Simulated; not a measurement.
# The cost of calculations on Mg2Se2

Mg2Se2 has 4 atoms, and is taken here with a charge of +1 and with spin multiplicity 2. A run at the CCSD(T)/def2-SVP level (100 basis functions) finished in 33 s, on 4 threads of an Arm Neoverse V1, building on an earlier run. Every run below took under a minute.

Neighbour distances: Mg–Se 2.50 Å, Mg–Mg 2.93 Å. Single points, computed with an electronic-structure code. Settings: unrestricted; no search from other starts; started from an earlier run. Hardware for each run: 4 threads of an Arm Neoverse V1.

| Method | Basis | Energy (hartree) | Correlation energy (hartree) | Wall time | Notes |
| --- | --- | --- | --- | --- | --- |
| PBE-D4 | def2-TZVP (160 functions) | −5202.18526 | – | 3.4 s |  |
| r²SCAN-D4 | def2-TZVP (160 functions) | −5203.07586 | – | 8.5 s |  |
| HF | def2-TZVP (160 functions) | −5198.81994 | – | 4.7 s |  |
| CAM-B3LYP-D4 | def2-TZVP (160 functions) | −5203.37824 | – | 8.5 s |  |
| HSE06-D4 | def2-TZVP (160 functions) | −5202.36566 | – | 5.5 s |  |
| ωB97X-V | def2-TZVP (160 functions) | −5202.61262 | – | 26 s |  |
| B2PLYP | def2-TZVP (160 functions) | −5202.25305 | – | 11 s | 20 frozen orbitals |
| MP2 | def2-TZVP (160 functions) | −5199.69169 | −0.87174 | 6.0 s | 20 frozen orbitals |
| RPA@PBE | def2-TZVP (160 functions) | −5200.10401 | −1.35121 | 5.5 s | 20 frozen orbitals |
| CCSD(T) | def2-SVP (100 functions) | −5198.60159 | −0.52358 | 33 s | 20 frozen orbitals |

No ratio to PBE-D4/def2-TZVP is drawn for the higher levels, because of different settings or a start from an earlier run.

The CCSD(T)/def2-SVP run was launched with `dft run in.yaml --threads 4 --pin off --events-out ev --progress --plain --max-ram 3916MiB`.

Each time is the wall time of a single run on a shared host, where other jobs can slow it. The times of the program are those of a development build of December 2026. Results belong to these settings; their convergence is not shown here.
